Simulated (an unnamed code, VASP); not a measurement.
How long does r²SCAN take for Ta2W?

The system is a crystal of composition Ta2W. A relaxation of cell and atoms at the r²SCAN level (3 atoms, 14×14×14 k mesh) finished in 2.7 min in the unnamed code, on 1 thread of an Intel Xeon at 2.7 GHz.

Starting cell: 3 atoms, space group I4/mmm, edges of 3.259, 3.259 and 5.405 Å, angles of 107.5°, 107.5° and 90°, 17.31 Å³ per atom. Relaxation of cell and atoms, run with the unnamed code. Settings: plane waves to 500 eV with PAW; a 14×14×14 k mesh; no spin polarisation. r²SCAN took 2.7 min on 1 thread of an Intel Xeon at 2.7 GHz. Result: relaxed volume 17.22 Å³/atom, no gap.

Starting cell: 3 atoms, space group I4/mmm, edges of 5.448 Å, angles of 145.2°, 145.2° and 50°, 17.46 Å³ per atom. Relaxation of cell and atoms, run with VASP 6.6.1. Settings: plane waves to 600 eV with PAW (Ta_pv, W_sv); a 20×20×20 k mesh; no spin polarisation; PBE. Result: relaxed volume 17.48 Å³/atom, no gap.

A busy host probably lengthened the run of PBE.

The r²SCAN run was launched with:
    dft run input.yaml --threads 1 --pin off --max-ram 2560MiB --backend cpu --events-out ev --progress --plain --runs-dir out

Each time is the wall time of a single run on a host shared with other jobs, which makes it rough. The unnamed code was a development build of December 2026, and later builds may differ in speed. Results belong to these settings; their convergence is not shown here.
